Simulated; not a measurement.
# C2H8AlNO: results and run times by method

C2H8AlNO (SMILES N[CH2][AlH][CH2]O) has 13 atoms, and is taken here as neutral and with spin multiplicity 1. A geometry optimisation at the B3LYP-D4/def2-SVP level (114 basis functions) needed 27 s, on 2 threads of an AMD EPYC 9R45 (Zen 5). Every run below took under a minute.

Neighbour distances at the start include: Al–C 1.97 to 1.99 Å, C–O 1.36 Å, C–N 1.44 Å, Al–H 1.64 Å. Geometry optimisations, computed with an electronic-structure code. Settings: def2-SVP (114 functions).

| Method | Energy (hartree) | Dipole (D) | Wall time | Hardware |
| --- | --- | --- | --- | --- |
| PBE-D4 | −452.76840 | 0.91 | 27 s | 4 threads, Arm Neoverse V1 |
| B3LYP-D4 | −453.19881 | 1.21 | 27 s | 2 threads, AMD EPYC 9R45 (Zen 5) |

No cost ratio is given, since the runs differ in hardware and settings.

The B3LYP-D4 run was launched with `dft run input.yaml --threads 2 --pin off --max-ram 3072MiB --backend cpu --events-out ev --progress --plain --runs-dir out`.

Times are wall-clock times, each measured once on a host shared with other jobs, which makes it rough. The program was a development build of December 2026, and later builds may differ in speed. Unless noted, its times include a search for a lower state from other starts. The results hold for the settings shown, and need not be converged.
